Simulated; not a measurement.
What PBE and r²SCAN cost for Tl5Al3

The system is a crystal of composition Tl5Al3. A relaxation of cell and atoms at the r²SCAN level (8 atoms, 8×8×8 k mesh) took 8.5 min, on 1 thread of an Intel Xeon at 2.5 GHz (Skylake/Cascade Lake). Every run below took under ten minutes.

Starting cell: 8 atoms, space group R-3m, edges of 6.467 Å, angles of 60°, 23.91 Å³ per atom. Relaxation of cell and atoms, run with an electronic-structure code. Settings: plane waves to 500 eV with PAW; an 8×8×8 k mesh; no spin polarisation. r²SCAN took 8.5 min on 1 thread of an Intel Xeon at 2.5 GHz (Skylake/Cascade Lake). Result: relaxed volume 25.61 Å³/atom, no gap.

Starting cell: 8 atoms, space group R-3m, edges of 6.558 Å, angles of 60°, 24.93 Å³ per atom. Relaxation of cell and atoms, run with an electronic-structure code. Settings: plane waves to 420 eV with PAW; an 8×8×8 k mesh; no spin polarisation. PBE took 57 s on 1 thread of an Intel Xeon 6975P-C (Granite Rapids). Result: relaxed volume 26.39 Å³/atom, no gap.

The r²SCAN run was launched with:
    dft run input.yaml --threads 1 --pin off --max-ram 2560MiB --backend cpu --events-out ev --progress --plain --runs-dir out

Times are wall-clock times, each measured once on a shared host, where other jobs can slow it. The times of the program are those of a development build of December 2026. Results belong to these settings; their convergence is not shown here.
